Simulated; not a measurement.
# How long does CCSDT(Q) take for GeSi2H?

GeSi2H has 4 atoms, and is taken here as neutral and with spin multiplicity 4, which need not be its ground state. A run at the CCSDT(Q)/cc-pVDZ level (68 basis functions) needed 6.3 min, on 1 thread of an Intel Xeon at 2.5 GHz. Every run below took under ten minutes.

Neighbour distances: Ge–Si 2.34 Å, Si–Si 2.24 Å, Si–H 1.65 Å. Single points, computed with an electronic-structure code. Each one ran with 1 thread of an Intel Xeon at 2.5 GHz.

| Method | Basis | Energy (hartree) | Correlation energy (hartree) | Dipole (D) | Wall time | Notes |
| --- | --- | --- | --- | --- | --- | --- |
| PBE | cc-pVDZ (68 functions) | −2655.82222 | – | – | 14 s | unrestricted |
| B97M-V | cc-pVDZ (68 functions) | −2655.88482 | – | – | 28 s | unrestricted |
| r²SCAN | cc-pVDZ (68 functions) | −2656.36039 | – | 0.22 | 26 s | unrestricted; also forces |
| HF | cc-pVDZ (68 functions) | −2653.65756 | – | – | 50 s | unrestricted |
| B3LYP | cc-pVDZ (68 functions) | −2656.50268 | – | – | 14 s | unrestricted |
| ωB97M-V | cc-pVDZ (68 functions) | −2656.26261 | – | 0.75 | 51 s | unrestricted; also forces |
| ωB97X-V | cc-pVDZ (68 functions) | −2656.10710 | – | – | 37 s | unrestricted |
| B2PLYP | cc-pVDZ (68 functions) | −2655.74668 | – | – | 11 s | 24 frozen orbitals; unrestricted |
| RPA@PBE | cc-pVDZ (68 functions) | −2654.04944 | −0.42968 | – | 18 s | 24 frozen orbitals; unrestricted |
| SC-NEVPT2(9,7) | STO-3G (37 functions) | −2623.36550 | – | – | 6.0 s | frozen core; restricted open-shell; no search from other starts; also forces |
| CCSD(T) | cc-pVDZ (68 functions) | −2672.13222 | −0.27170 | – | 1.8 min | 24 frozen orbitals; unrestricted; scalar-relativistic; also forces |
| BCCD(T) | cc-pVDZ (68 functions) | −2653.92916 | −0.27160 | – | 1.8 min | 24 frozen orbitals; unrestricted |
| CCSDT(Q) | cc-pVDZ (68 functions) | −2653.93269 | −0.27513 | – | 6.3 min | 24 frozen orbitals; unrestricted |

No ratio to PBE/cc-pVDZ is drawn for the higher levels, because of different settings or searches for a lower state. A busy host probably lengthened the run of HF/cc-pVDZ.

Another geometry was used too. Neighbour distances: Ge–Si 2.34 Å, Si–Si 2.25 Å, Si–H 1.63 to 1.75 Å. The geometry need not be a minimum. Single points, computed with an electronic-structure code. Settings: cc-pVDZ (68 functions); unrestricted. Each one ran with 1 thread of an Intel Xeon at 2.5 GHz.

| Method | Energy (hartree) | Correlation energy (hartree) | Wall time | Notes |
| --- | --- | --- | --- | --- |
| PBE | −2655.82106 | – | 14 s |  |
| MP2 | −2653.87107 | −0.21443 | 29 s | 24 frozen orbitals; density fitting; also forces |

No ratio is drawn from the two times, since the runs differ in settings.

The CCSDT(Q)/cc-pVDZ run was launched with `dft run in.yaml --threads 1 --pin off --events-out ev --progress --plain --max-ram 2393MiB`.

Times are wall-clock times, each measured once on a shared host, where other jobs can slow it. The times of the program are those of a development build of December 2026. Unless noted, its times include a search for a lower state from other starts. Results belong to these settings; their convergence is not shown here.
